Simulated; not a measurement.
# Si2NH5Br: results and run times by method

Si2NH5Br (SMILES [NH2+]=[Si]([SiH3])Br) has 9 atoms, and is taken here with a charge of +1 and with spin multiplicity 1. A run at the CCSD(T)/def2-SVP level (107 basis functions) finished in 4.5 s, on 2 threads of an Intel Xeon 6975P-C (Granite Rapids). Every run below took under ten seconds.

Neighbour distances include: Si–Br 2.15 Å, Si–Si 2.36 Å, Si–N 1.66 Å, Si–H 1.49 Å. Single points, run with an electronic-structure code. Each one ran with 2 threads of an Intel Xeon 6975P-C (Granite Rapids).
- MP2 (def2-TZVPP, 233 functions; 20 frozen orbitals): 3.6 s; energy −3208.22141 hartree, correlation energy −0.70628 hartree
- CCSD(T) (def2-SVP, 107 functions; 20 frozen orbitals): 4.5 s; energy −3207.55735 hartree, correlation energy −0.63859 hartree

No cost ratio is given, since the runs differ in settings.

Another geometry was used too. Neighbour distances include: Si–Br 2.20 Å, Si–Si 2.38 Å, Si–N 1.68 Å, Si–H 1.46 Å. Single point, run with an electronic-structure code. Settings: def2-SVP (107 functions); no search from other starts. r²SCAN-D4 took 1.0 s on 2 threads of an Intel Xeon 6975P-C (Granite Rapids). Result: energy −3210.06226 hartree, HOMO–LUMO gap 4.40 eV.

The CCSD(T)/def2-SVP run was launched with `dft run input.yaml --threads 2 --pin off --max-ram 4350MiB --events-out events.jsonl --progress --plain --runs-dir runs`.

Each time is the wall time of a single run on a shared host, where other jobs can slow it. The times of the program are those of a development build of December 2026. Unless noted, its times include a search for a lower state from other starts. Results belong to these settings; their convergence is not shown here.
